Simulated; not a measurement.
# Timings for CH7GaO4: HF and r²SCAN

CH7GaO4 has 13 atoms, and is taken here as neutral and with spin multiplicity 1. A run at the r²SCAN-D4/def2-SVP level (137 basis functions) needed 3.6 s, on 2 threads of an Arm Neoverse V2. Every run below took under ten seconds.

Neighbour distances include: Ga–O 1.83 to 2.11 Å, C–O 1.22 to 1.28 Å, Ga–H 1.55 to 1.56 Å, O–H 0.95 to 1.03 Å. No bond of normal length joins CH5GaO3 and H2O, which come within 2.52 Å. Single points, computed with an electronic-structure code. Each run used 2 threads of an Arm Neoverse V2.

| Method | Basis | Energy (hartree) | HOMO–LUMO gap (eV) | Wall time | Notes |
| --- | --- | --- | --- | --- | --- |
| r²SCAN-D4 | def2-SVP (137 functions) | −2267.43078 | 4.60 | 3.6 s | no search from other starts |
| HF | STO-3G (50 functions) | −2237.68999 | – | 0.36 s |  |

No cost ratio is given, since the runs differ in settings.

The r²SCAN-D4/def2-SVP run was launched with `dft run input.yaml --threads 2 --pin off --max-ram 6090MiB --events-out events.jsonl --progress --plain --runs-dir runs`.

Times are wall-clock times, each measured once on a shared host, where other jobs can slow it. The times of the program are those of a development build of December 2026. Unless noted, its times include a search for a lower state from other starts. The results hold for the settings shown, and need not be converged.
